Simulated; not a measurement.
# Timings for ZnSi2NH5S: BLYP and LC-ωPBE

ZnSi2NH5S has 10 atoms, and is taken here with a charge of −1 and with spin multiplicity 2. A run at the LC-ωPBE/aug-cc-pVDZ level (208 basis functions) finished in 43 s, on 4 threads of an Arm Neoverse V2.

Neighbour distances include: Zn–Si 2.37 Å, Si–S 2.15 Å, Si–Si 2.25 Å, Si–N 1.73 to 1.74 Å. Single point with forces, computed with an electronic-structure code. Settings: aug-cc-pVDZ (208 functions); unrestricted. LC-ωPBE took 43 s on 4 threads of an Arm Neoverse V2. Result: energy −2813.83266 hartree.

Another geometry was used too. Neighbour distances include: Zn–Si 2.49 Å, Si–S 2.26 Å, Si–Si 2.36 Å, Si–N 1.82 to 1.83 Å. The geometry need not be a minimum. Single point, run with an electronic-structure code. Settings: cc-pVTZ (270 functions); unrestricted. BLYP-D4 took 36 s on 4 threads of an Arm Neoverse V2. Result: energy −2814.54380 hartree.

The LC-ωPBE/aug-cc-pVDZ run was launched with `dft run in.yaml --threads 4 --pin off --events-out ev --progress --plain --max-ram 10444MiB`.

Each time is the wall time of a single run on a host shared with other jobs, which makes it rough. The program was a development build of December 2026, and later builds may differ in speed. Unless noted, its times include a search for a lower state from other starts. The results hold for the settings shown, and need not be converged.
